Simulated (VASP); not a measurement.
What PBE and r²SCAN cost for Rb3NaW2O8

The system is a crystal of composition Rb3NaW2O8. A run at the r²SCAN level (14 atoms, 4×4×3 k mesh) took 14 min in VASP, with 1 MPI rank on an Intel Xeon Platinum 8259CL (Cascade Lake).

Cell: 14 atoms, space group P-3m1, edges of 6.358, 6.358 and 8.023 Å, angles of 90°, 90° and 120°, 20.06 Å³ per atom. Single points with forces and stress, computed with VASP 6.6.1. Settings: no spin polarisation.

Method        Basis                                k mesh  Gap (eV)  Pressure (GPa)  Largest force (eV/Å)  Wall time  Hardware                                               Notes
PBE-D3(BJ)+U  PAW (Na_pv, O, Rb_sv, W_sv), 600 eV  3×3×2   4.60      −1.2            0.160                 2.8 min    1 MPI rank, Intel Xeon Platinum 8375C (Ice Lake)       U = 6.2 eV on W; also fields on a grid
r²SCAN        PAW (Na_pv, O, Rb_sv, W_sv), 520 eV  4×4×3   5.28      −4.8            1.295                 14 min     1 MPI rank, Intel Xeon Platinum 8259CL (Cascade Lake)  also field gradients

No cost ratio is given, since the runs differ in hardware and settings. The time of r²SCAN includes a first step with PBE, which took 3.1 min.

Each step of the r²SCAN run was launched with:
    mpirun -np 1 vasp_std > vasp.out

Each time is the wall time of a single run on a shared host, where other jobs can slow it. Gaps are read on the k mesh, which can miss the band edges. The results hold for the settings shown, and need not be converged.
